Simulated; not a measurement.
# What PBE and CCSD(T) cost for CuCl2

CuCl2 has 3 atoms, and is taken here with a charge of +1 and with spin multiplicity 3, which need not be its ground state. A run at the CCSD(T)/def2-TZVPP level (148 basis functions) finished in 60 s, on 4 threads of an Arm Neoverse V1, building on an earlier run. Every run below took under five minutes.

Neighbour distances: Cu–Cl 2.06 Å. Single points, computed with an electronic-structure code. Settings: unrestricted. Each one ran with 4 threads of an Arm Neoverse V1.

| Method | Basis | Energy (hartree) | Correlation energy (hartree) | Wall time | Notes |
| --- | --- | --- | --- | --- | --- |
| PBE-D4 | def2-TZVP (119 functions) | −2560.02346 | – | 1.9 s | no search from other starts; started from an earlier run |
| r²SCAN-D4 | def2-TZVP (119 functions) | −2560.55982 | – | 6.5 s | no search from other starts; started from an earlier run |
| PBE0-D4 | def2-TZVP (119 functions) | −2560.06278 | – | 24 s |  |
| CCSD(T) | def2-TZVPP (148 functions) | −2558.49661 | −0.84809 | 60 s | 19 frozen orbitals; no search from other starts; started from an earlier run |

No ratio to PBE-D4/def2-TZVP is drawn for r²SCAN-D4/def2-TZVP, PBE0-D4/def2-TZVP or CCSD(T)/def2-TZVPP, because of different settings or a start from an earlier run. The T1 diagnostic reaches 0.053, so coupled cluster is less dependable here than usual.

The CCSD(T)/def2-TZVPP run was launched with `dft run in.yaml --threads 4 --pin off --events-out ev --progress --plain --max-ram 3916MiB`.

Times are wall-clock times, each measured once on a shared host, where other jobs can slow it. The times of the program are those of a development build of December 2026. Unless noted, its times include a search for a lower state from other starts. Results belong to these settings; their convergence is not shown here.
